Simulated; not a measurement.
# CH6SeSi at 11 levels of theory: results, times and hardware

CH6SeSi has 9 atoms, and is taken here as neutral and with spin multiplicity 1. A run at the CCSD(T)/def2-TZVPP level (205 basis functions) took 37 s, on 8 threads of an Intel Xeon at 2.5 GHz. Every run below took under a minute.

Neighbour distances include: Si–Se 2.29 Å, Si–C 1.87 Å, Se–H 1.47 Å, Si–H 1.49 Å. The geometry need not be a minimum. Single points, run with an electronic-structure code. Each one ran with 8 threads of an Intel Xeon at 2.5 GHz.

| Method | Basis | Energy (hartree) | Correlation energy (hartree) | HOMO–LUMO gap (eV) | Wall time | Notes |
| --- | --- | --- | --- | --- | --- | --- |
| LDA | def2-TZVPP (205 functions) | −2727.82050 | – | – | 1.4 s |  |
| PBE-D4 | def2-TZVPP (205 functions) | −2732.24860 | – | – | 1.6 s |  |
| B97M-V | def2-TZVPP (205 functions) | −2732.30939 | – | – | 4.7 s |  |
| r²SCAN-D4 | def2-TZVPP (205 functions) | −2732.75703 | – | – | 2.8 s |  |
| B3LYP-D4 | def2-TZVPP (205 functions) | −2732.89486 | – | – | 2.3 s |  |
| PBE0-D4 | def2-TZVPP (205 functions) | −2732.36687 | – | 6.94 | 2.6 s |  |
| ωB97M-V | def2-TZVPP (205 functions) | −2732.62689 | – | – | 6.0 s |  |
| PBE-QIDH | def2-TZVPP (205 functions) | −2731.95562 | – | – | 4.5 s | 15 frozen orbitals |
| MP2 | def2-QZVPP (396 functions) | −2731.16832 | −0.90881 | – | 19 s | 15 frozen orbitals |
| RPA@PBE | def2-TZVPP (205 functions) | −2731.14472 | −0.98727 | – | 3.7 s | 15 frozen orbitals |
| CCSD(T) | def2-TZVPP (205 functions) | −2730.84758 | −0.64658 | – | 37 s | 15 frozen orbitals |

At the same numerical settings on the same kind of machine, PBE-QIDH/def2-TZVPP took about 2.8 times as long as PBE-D4/def2-TZVPP, RPA@PBE/def2-TZVPP about 2.3 times and CCSD(T)/def2-TZVPP about 23 times. No ratio to PBE-D4/def2-TZVPP is drawn for MP2/def2-QZVPP, since the runs differ in settings.

The CCSD(T)/def2-TZVPP run was launched with `dft run in.yaml --threads 8 --pin off --events-out ev --progress --plain --max-ram 19148MiB`.

Each time is the wall time of a single run on a shared host, where other jobs can slow it. The program was a development build of December 2026, and later builds may differ in speed. Unless noted, its times include a search for a lower state from other starts. Results belong to these settings; their convergence is not shown here.
